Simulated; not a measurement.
# KCl: results and run times by method

The system is a periodic cell of composition KCl. A run at the PBE0 level (64 atoms, 1×1×1 k mesh) finished in 27 s, on one NVIDIA GB300 GPU and 8 threads of an Arm Neoverse V2. Every run below took under a minute.

Cell: 64 atoms, space group P1, edges of 11.888, 11.888 and 12.487 Å, angles of 90°, 27.57 Å³ per atom. Single points with forces, populations and analysis of states, computed with an electronic-structure code. Settings: plane waves to 420 eV with PAW; a 1×1×1 k mesh; no spin polarisation. Each run used one NVIDIA GB300 GPU and 8 threads of an Arm Neoverse V2.
- PBEsol (also stress): 3.5 s; gap 5.33 eV, largest force 0.464 eV/Å
- PBE0: 27 s; gap 7.61 eV, largest force 0.509 eV/Å

No ratio is drawn from the two times, since the runs differ in settings. The gap is 2.28 eV wider with PBE0 than with PBEsol.

The PBE0 run was launched with `dft run in.yaml --threads 8 --pin off --max-ram 118750MiB --runs-dir r --events-out ev --progress --plain --backend cuda --devices 0,`.

Each time is the wall time of a single run on a host shared with other jobs, which makes it rough. Other jobs may have used the GPU too. The program was a development build of December 2026, and later builds may differ in speed. Gaps are read on the k mesh, which can miss the band edges. Results belong to these settings; their convergence is not shown here.
